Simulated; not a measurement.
# C2H8N2Si at 2 levels of theory: results, times and hardware

C2H8N2Si has 13 atoms, and is taken here with a charge of −1 and with spin multiplicity 2. A run at the ωB97M-V/def2-SVPD level (168 basis functions) took 59 s, on 4 threads of an Arm Neoverse V2. Every run below took under five minutes.

Neighbour distances include: Si–C 1.89 Å, C–N 1.28 to 1.44 Å, Si–H 1.48 to 1.49 Å, N–H 1.00 to 1.01 Å. Single points, computed with an electronic-structure code. Settings: unrestricted. Each run used 4 threads of an Arm Neoverse V2.
- r²SCANh-D4 (def2-TZVPD, 263 functions; scalar-relativistic): 1.7 min; energy −480.52704 hartree
- ωB97M-V (def2-SVPD, 168 functions; also forces): 59 s; energy −479.60412 hartree

No ratio is drawn from the two times, since the runs differ in settings.

The ωB97M-V/def2-SVPD run was launched with `dft run in.yaml --threads 4 --pin off --events-out ev --progress --plain --max-ram 10444MiB`.

Times are wall-clock times, each measured once on a host shared with other jobs, which makes it rough. The times of the program are those of a development build of December 2026. Unless noted, its times include a search for a lower state from other starts. Results belong to these settings; their convergence is not shown here.
